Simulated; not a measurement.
# How long does r²SCAN take for CH5LiSi?

CH5LiSi has 8 atoms, and is taken here as neutral and with spin multiplicity 1. A run at the r²SCAN-D4/def2-SVP level (66 basis functions) finished in 2.0 s, on 1 thread of an Arm Neoverse V1. Every run below took under ten seconds.

Neighbour distances include: Si–C 1.76 Å, Li–Si 2.56 Å, Li–C 2.36 Å, C–H 1.08 Å. No bond of normal length joins CH3LiSi, H and H, which come within 0.81 Å. Single points, run with an electronic-structure code. Each one ran with 1 thread of an Arm Neoverse V1.
- r²SCAN-D4 (def2-SVP, 66 functions; no search from other starts): 2.0 s; energy −337.76919 hartree
- HF (STO-3G, 24 functions): 0.12 s; energy −333.09560 hartree

No ratio is drawn from the two times, since the runs differ in settings.

The r²SCAN-D4/def2-SVP run was launched with `dft run input.yaml --threads 1 --pin off --max-ram 2610MiB --events-out events.jsonl --progress --plain --runs-dir runs`.

Each time is the wall time of a single run on a shared host, where other jobs can slow it. The program was a development build of December 2026, and later builds may differ in speed. Unless noted, its times include a search for a lower state from other starts. The results hold for the settings shown, and need not be converged.
